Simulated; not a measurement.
# CAlOSe at 3 levels of theory: results, times and hardware

CAlOSe (SMILES [Se]=[C]1[O][Al]1) has 4 atoms, and is taken here as neutral and with spin multiplicity 2. A run at the CCSD(T)/def2-SVP level (78 basis functions) finished in 7.5 s, on 2 threads of an Intel Xeon at 2.7 GHz. Every run below took under ten seconds.

Neighbour distances: C–Se 1.76 Å, Al–O 1.97 Å, Al–C 2.16 Å, C–O 1.26 Å. Single points, run with an electronic-structure code. Settings: unrestricted. Each run used 2 threads of an Intel Xeon at 2.7 GHz.
- MP2 (def2-TZVPP, 152 functions; 16 frozen orbitals): 9.6 s; energy −2755.20324 hartree, correlation energy −0.69369 hartree
- CCSD(T) (def2-SVP, 78 functions; 16 frozen orbitals): 7.5 s; energy −2754.60229 hartree, correlation energy −0.61590 hartree

No ratio is drawn from the two times, since the runs differ in settings.

Another geometry was used too. Neighbour distances: C–Se 1.75 Å, Al–O 1.81 Å, Al–C 2.01 Å, C–O 1.31 Å. Single point, run with an electronic-structure code. Settings: def2-SVP (78 functions); unrestricted; no search from other starts. r²SCAN-D4 took 1.9 s on 2 threads of an Intel Xeon at 2.7 GHz. Result: energy −2756.72800 hartree.

The CCSD(T)/def2-SVP run was launched with `dft run input.yaml --threads 2 --pin off --max-ram 4350MiB --events-out events.jsonl --progress --plain --runs-dir runs`.

Each time is the wall time of a single run on a shared host, where other jobs can slow it. The program was a development build of December 2026, and later builds may differ in speed. Unless noted, its times include a search for a lower state from other starts. Results belong to these settings; their convergence is not shown here.
